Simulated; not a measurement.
# What PBE and RPA@PBE cost for Ga4F4

Ga4F4 has 8 atoms, and is taken here as neutral and with spin multiplicity 1. A run at the RPA@PBE/def2-TZVP level (316 basis functions) needed 18 s, on 4 threads of an Arm Neoverse V1, building on an earlier run.

Neighbour distances: Ga–F 1.98 to 2.01 Å. No bond of normal length joins Ga2F and Ga2F3, which come within 2.24 Å. Single points, run with an electronic-structure code. Settings: no search from other starts. Hardware for each run: 4 threads of an Arm Neoverse V1.

| Method | Basis | Energy (hartree) | Correlation energy (hartree) | HOMO–LUMO gap (eV) | Dipole (D) | Wall time | Notes |
| --- | --- | --- | --- | --- | --- | --- | --- |
| PBE-D4 | def2-TZVP (316 functions) | −8097.75621 | – | 3.54 | 1.45 | 8.0 s | started from an earlier run; also forces |
| r²SCAN-D4 | def2-TZVP (316 functions) | −8099.06771 | – | 3.92 | – | 15 s | started from an earlier run |
| HF | STO-3G (92 functions) | −7995.67641 | – | 10.35 | – | 9.5 s |  |
| B3LYP-D4 | def2-TZVP (316 functions) | −8099.50884 | – | 4.89 | – | 17 s | started from an earlier run |
| LC-ωPBE | def2-TZVP (316 functions) | −8098.00358 | – | 9.67 | – | 10 s | started from an earlier run |
| PBE0-D4 | def2-TZVP (316 functions) | −8097.88277 | – | 5.23 | – | 20 s | started from an earlier run |
| B2PLYP | def2-TZVP (316 functions) | −8097.61903 | – | – | – | 26 s | 40 frozen orbitals; started from an earlier run |
| MP2 | def2-TZVP (316 functions) | −8093.06077 | −1.84195 | – | – | 19 s | 40 frozen orbitals; started from an earlier run |
| RPA@PBE | def2-TZVP (316 functions) | −8093.79404 | −2.74957 | – | – | 18 s | 40 frozen orbitals; started from an earlier run |

No ratio to PBE-D4/def2-TZVP is drawn for the higher levels, since the runs differ in settings.

The RPA@PBE/def2-TZVP run was launched with `dft run in.yaml --threads 4 --pin off --events-out ev --progress --plain --max-ram 4787MiB`.

Times are wall-clock times, each measured once on a shared host, where other jobs can slow it. The program was a development build of December 2026, and later builds may differ in speed. The results hold for the settings shown, and need not be converged.
